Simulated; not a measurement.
# COSi at 10 levels of theory: results, times and hardware

COSi has 3 atoms, and is taken here as neutral and with spin multiplicity 3, which need not be its ground state. A run at the CCSDT(Q)/cc-pVTZ level (94 basis functions) took 90 s, on one NVIDIA H100 GPU and 2 threads of an AMD EPYC 7R13 (Zen 3).

Neighbour distances: Si–O 1.86 Å, C–O 1.17 Å. Single points, computed with an electronic-structure code. Settings: unrestricted.

| Method | Basis | Energy (hartree) | Correlation energy (hartree) | Wall time | Hardware | Notes |
| --- | --- | --- | --- | --- | --- | --- |
| PBE | cc-pVTZ (94 functions) | −402.46288 | – | 3.1 s | 1 × NVIDIA H100 + 2 threads, AMD EPYC 7R13 (Zen 3) |  |
| r²SCAN | cc-pVTZ (94 functions) | −402.64441 | – | 2.9 s | 1 × NVIDIA H100 + 2 threads, AMD EPYC 7R13 (Zen 3) |  |
| HF | cc-pVTZ (94 functions) | −401.60261 | – | 2.0 s | 1 thread, AMD EPYC 7R13 (Zen 3) |  |
| B3LYP | cc-pVTZ (94 functions) | −402.74968 | – | 4.0 s | 1 × NVIDIA H100 + 2 threads, AMD EPYC 7R13 (Zen 3) |  |
| PBE0 | cc-pVTZ (94 functions) | −402.47723 | – | 4.7 s | 1 × NVIDIA H100 + 2 threads, AMD EPYC 7R13 (Zen 3) |  |
| ωB97M-V | cc-pVTZ (94 functions) | −402.67900 | – | 8.0 s | 1 × NVIDIA H100 + 2 threads, AMD EPYC 7R13 (Zen 3) |  |
| B2PLYP | cc-pVTZ (94 functions) | −402.53146 | – | 7.0 s | 1 × NVIDIA H100 + 2 threads, AMD EPYC 7R13 (Zen 3) | 7 frozen orbitals |
| RPA@PBE | cc-pVTZ (94 functions) | −402.27757 | −0.72126 | 14 s | 1 × NVIDIA H100 + 2 threads, AMD EPYC 7R13 (Zen 3) | 7 frozen orbitals |
| CCSD(T) | cc-pVTZ (94 functions) | −402.07038 | −0.46776 | 12 s | 1 × NVIDIA H100 + 2 threads, AMD EPYC 7R13 (Zen 3) | 7 frozen orbitals |
| CCSD(T) | def2-QZVPP (184 functions) | −402.11054 | −0.49490 | 11 s | 1 × NVIDIA H100 + 2 threads, AMD EPYC 7R13 (Zen 3) | 7 frozen orbitals |
| CCSDT(Q) | cc-pVTZ (94 functions) | −402.07329 | −0.47067 | 90 s | 1 × NVIDIA H100 + 2 threads, AMD EPYC 7R13 (Zen 3) | 7 frozen orbitals |

No ratio to PBE/cc-pVTZ is drawn for the higher levels, because of different settings or searches for a lower state. CCSDT(Q)/cc-pVTZ lies 2.91 millihartree below CCSD(T)/cc-pVTZ.

The CCSDT(Q)/cc-pVTZ run was launched with `dft run in.yaml --threads 2 --pin off --events-out ev --progress --plain --max-ram 23808MiB --backend cuda --devices 0, --max-vram 18GiB`.

Each time is the wall time of a single run on a host shared with other jobs, which makes it rough. Other jobs may have used the GPU too. The times of the program are those of a development build of December 2026. Unless noted, its times include a search for a lower state from other starts. The results hold for the settings shown, and need not be converged.
